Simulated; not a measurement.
# Timings for C4H4O3: r²SCAN, CCSD(T) and more

C4H4O3 (SMILES O=CC1OC1C=O) has 11 atoms, and is taken here as neutral and with spin multiplicity 1. A run at the CCSD(T)/def2-SVP level (118 basis functions) took 26 s, on 2 threads of an Intel Xeon at 2.7 GHz. Every run below took under a minute.

Neighbour distances: C–O 1.20 to 1.41 Å, C–C 1.49 to 1.50 Å, C–H 1.10 to 1.12 Å. Single points, computed with an electronic-structure code. Each run used 2 threads of an Intel Xeon at 2.7 GHz.

| Method | Basis | Energy (hartree) | Correlation energy (hartree) | HOMO–LUMO gap (eV) | Dipole (D) | Wall time | Notes |
| --- | --- | --- | --- | --- | --- | --- | --- |
| PBE0 | def2-SVPD (181 functions) | −379.75379 | – | 6.02 | 1.27 | 7.8 s | also forces |
| MP2 | def2-TZVPP (273 functions) | −379.78660 | −1.31690 | – | – | 9.9 s | 7 frozen orbitals |
| CCSD(T) | def2-SVP (118 functions) | −379.15103 | −1.13143 | – | – | 26 s | 7 frozen orbitals |

No ratio to PBE0/def2-SVPD is drawn for MP2/def2-TZVPP or CCSD(T)/def2-SVP, since the runs differ in settings.

Another geometry was used too. Neighbour distances: C–O 1.20 to 1.39 Å, C–C 1.49 Å, C–H 1.09 to 1.11 Å. Single point, run with an electronic-structure code. Settings: def2-SVP (118 functions); no search from other starts. r²SCAN-D4 took 2.1 s on 2 threads of an Intel Xeon at 2.7 GHz. Result: energy −379.93645 hartree, HOMO–LUMO gap 3.97 eV.

The CCSD(T)/def2-SVP run was launched with `dft run input.yaml --threads 2 --pin off --max-ram 5220MiB --events-out events.jsonl --progress --plain --runs-dir runs`.

Each time is the wall time of a single run on a host shared with other jobs, which makes it rough. The program was a development build of December 2026, and later builds may differ in speed. Unless noted, its times include a search for a lower state from other starts. The results hold for the settings shown, and need not be converged.
